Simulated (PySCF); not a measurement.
# How long does CAM-B3LYP take for C6H7N?

C6H7N (SMILES C=C=C(C)CC#N) has 14 atoms, and is taken here as neutral and with spin multiplicity 1. An NMR calculation at the CAM-B3LYP/pcSseg-1 level (154 basis functions) needed 20 s in PySCF, on 1 thread of an Arm Neoverse V1. Every run below took under a minute.

Neighbour distances: C–N 1.14 Å, C–C 1.29 to 1.52 Å, C–H 1.08 to 1.09 Å. NMR calculations, run with PySCF 2.14.0 (with in-house routines). Settings: pcSseg-1 (154 functions); density fitting. Hardware for each run: 1 thread of an Arm Neoverse V1.
- LDA: 18 s; mean C shielding 87.4 ppm, mean H shielding 28.11 ppm, HOMO–LUMO gap 5.22 eV
- CAM-B3LYP (continuum solvent, chloroform; also field gradients): 20 s; mean C shielding 89.0 ppm, mean H shielding 28.56 ppm, HOMO–LUMO gap 9.95 eV

No ratio is drawn from the two times, since the runs differ in settings.

Each time is the wall time of a single run on a host shared with other jobs, which makes it rough. Results belong to these settings; their convergence is not shown here.
